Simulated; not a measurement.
GaHOBr: results and run times by method

GaHOBr (SMILES [OH][Ga][Br]) has 4 atoms, and is taken here as neutral and with spin multiplicity 2. A run at the CCSD(T)/def2-SVPD level (110 basis functions) needed 4.1 min, on 1 thread of an Arm Neoverse V1.

Neighbour distances: Ga–Br 2.31 Å, Ga–O 1.79 Å, O–H 0.96 Å. Single points, run with an electronic-structure code. Settings: unrestricted.

Method   Basis                        Energy (hartree)  Correlation energy (hartree)  Dipole (D)  Wall time  Hardware                                       Notes
PBE      def2-SVPD (110 functions)    −4573.53253       –                             –           14 s       1 thread, Arm Neoverse V1
revPBE   def2-SVPD (110 functions)    −4573.90371       –                             –           14 s       1 thread, Arm Neoverse V1
r²SCAN   def2-SVPD (110 functions)    −4574.23629       –                             –           32 s       1 thread, Arm Neoverse V1
HF       def2-SVPD (110 functions)    −4570.56730       –                             –           9.0 s      1 thread, Arm Neoverse V1
B3LYP    6-31G* (87 functions)        −4574.38629       –                             –           13 s       1 thread, Arm Neoverse V1
PBE0     def2-SVP (83 functions)      −4573.64101       –                             2.91        8.4 s      1 thread, Intel Xeon 6975P-C (Granite Rapids)  also forces
B2PLYP   ANO-RCC-VDZP (73 functions)  −4625.24332       –                             –           22 s       1 thread, Intel Xeon 6975P-C (Granite Rapids)  19 frozen orbitals; density fitting; also forces
MP2      def2-SVPD (110 functions)    −4571.19800       −0.63070                      –           8.4 s      1 thread, Arm Neoverse V1                      19 frozen orbitals
CCSD(T)  def2-SVPD (110 functions)    −4571.21180       −0.64450                      –           4.1 min    1 thread, Arm Neoverse V1                      19 frozen orbitals

No ratio to PBE/def2-SVPD is drawn for the higher levels, because of different hardware or settings or searches for a lower state. MP2/def2-SVPD gives 98 % of the correlation energy of CCSD(T)/def2-SVPD.

The CCSD(T)/def2-SVPD run was launched with:
    dft run run.yaml --threads 1 --pin off --max-ram 2610MiB --events-out events.jsonl --progress --plain --runs-dir runs

Each time is the wall time of a single run on a host shared with other jobs, which makes it rough. The program was a development build of December 2026, and later builds may differ in speed. Unless noted, its times include a search for a lower state from other starts. The results hold for the settings shown, and need not be converged.
